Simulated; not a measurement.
# How long does r²SCAN take for C2H12OSi3?

C2H12OSi3 (SMILES CC([SiH3])[SiH2]O[SiH3]) has 18 atoms, and is taken here as neutral and with spin multiplicity 1. A run at the r²SCAN-D4/def2-SVP level (156 basis functions) took 1.1 s, on 4 threads of an Intel Xeon 6975P-C (Granite Rapids). Every run below took under ten seconds.

Neighbour distances include: Si–O 1.62 Å, Si–C 1.90 Å, C–C 1.53 Å, Si–H 1.46 to 1.47 Å. Single points, run with an electronic-structure code. Each run used 4 threads of an Intel Xeon 6975P-C (Granite Rapids).

| Method | Basis | Energy (hartree) | Wall time | Notes |
| --- | --- | --- | --- | --- |
| r²SCAN-D4 | def2-SVP (156 functions) | −1026.63913 | 1.1 s | no search from other starts |
| HF | STO-3G (54 functions) | −1012.51141 | 0.18 s |  |

No cost ratio is given, since the runs differ in settings.

The r²SCAN-D4/def2-SVP run was launched with `dft run input.yaml --threads 4 --pin off --max-ram 7830MiB --events-out events.jsonl --progress --plain --runs-dir runs`.

Each time is the wall time of a single run on a shared host, where other jobs can slow it. The program was a development build of December 2026, and later builds may differ in speed. Unless noted, its times include a search for a lower state from other starts. The results hold for the settings shown, and need not be converged.
